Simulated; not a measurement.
# What PBE and CCSD(T) cost for Li2Si4

Li2Si4 has 6 atoms, and is taken here as neutral and with spin multiplicity 1. A run at the CCSD(T)/def2-TZVPP level (206 basis functions) needed 55 s, on 4 threads of an Arm Neoverse N1, building on an earlier run. Every run below took under a minute.

Neighbour distances: Si–Si 2.27 to 2.45 Å, Li–Si 2.44 to 2.50 Å. Single points, run with an electronic-structure code. Settings: no search from other starts; started from an earlier run. Each one ran with 4 threads of an Arm Neoverse N1.

| Method | Basis | Energy (hartree) | Correlation energy (hartree) | HOMO–LUMO gap (eV) | Wall time | Notes |
| --- | --- | --- | --- | --- | --- | --- |
| PBE-D4 | def2-TZVP (176 functions) | −1172.43152 | – | 1.63 | 3.0 s |  |
| r²SCAN-D4 | def2-TZVP (176 functions) | −1172.92423 | – | 1.85 | 7.0 s |  |
| HF | def2-TZVP (176 functions) | −1170.59016 | – | 6.64 | 2.1 s |  |
| HSE06-D4 | def2-TZVP (176 functions) | −1172.50009 | – | 2.27 | 4.3 s |  |
| LC-ωPBE | def2-TZVP (176 functions) | −1172.57080 | – | 6.81 | 4.4 s |  |
| PBE0-D4 | def2-TZVP (176 functions) | −1172.52644 | – | 3.00 | 3.9 s |  |
| B2PLYP | def2-TZVP (176 functions) | −1172.53302 | – | – | 8.5 s | 20 frozen orbitals |
| MP2 | def2-TZVP (176 functions) | −1171.13231 | −0.54213 | – | 3.3 s | 20 frozen orbitals |
| RPA@PBE | def2-TZVP (176 functions) | −1171.46847 | −0.93302 | – | 6.5 s | 20 frozen orbitals |
| CCSD(T) | def2-TZVPP (206 functions) | −1171.20953 | −0.61850 | – | 55 s | 20 frozen orbitals |

No ratio to PBE-D4/def2-TZVP is drawn for the higher levels, because of different settings or a start from an earlier run.

The CCSD(T)/def2-TZVPP run was launched with `dft run in.yaml --threads 4 --pin off --events-out ev --progress --plain --max-ram 3916MiB`.

Each time is the wall time of a single run on a shared host, where other jobs can slow it. The program was a development build of December 2026, and later builds may differ in speed. Results belong to these settings; their convergence is not shown here.
